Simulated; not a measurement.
# The cost of calculations on Ba5In4Bi5

The system is a periodic cell of composition Ba5In4Bi5. A relaxation of cell and atoms at the r²SCAN level (28 atoms, 4×4×4 k mesh) finished in 6.0 min, on 8 threads of an Intel Xeon 6975P-C (Granite Rapids).

Starting cell: 28 atoms, space group P4nc, edges of 10.767, 10.767 and 9.119 Å, angles of 90°, 37.75 Å³ per atom. Relaxations of cell and atoms, run with an electronic-structure code. Settings: a 4×4×4 k mesh; no spin polarisation. Each one ran with 8 threads of an Intel Xeon 6975P-C (Granite Rapids).

| Method | Basis | Relaxed volume (Å³/atom) | Gap (eV) | Wall time |
| --- | --- | --- | --- | --- |
| LDA | PAW, 420 eV | 34.17 | none | 4.1 min |
| PBE-D3(BJ) | PAW, 420 eV | 35.94 | none | 4.1 min |
| r²SCAN | PAW, 500 eV | 37.23 | none | 6.0 min |

No ratio to PBE-D3(BJ) is drawn for r²SCAN, since the runs differ in settings.

The r²SCAN run was launched with `dft run input.yaml --threads 8 --pin off --max-ram 22528MiB --backend cpu --events-out ev --progress --plain --runs-dir out`.

Each time is the wall time of a single run on a host shared with other jobs, which makes it rough. The program was a development build of December 2026, and later builds may differ in speed. Results belong to these settings; their convergence is not shown here.
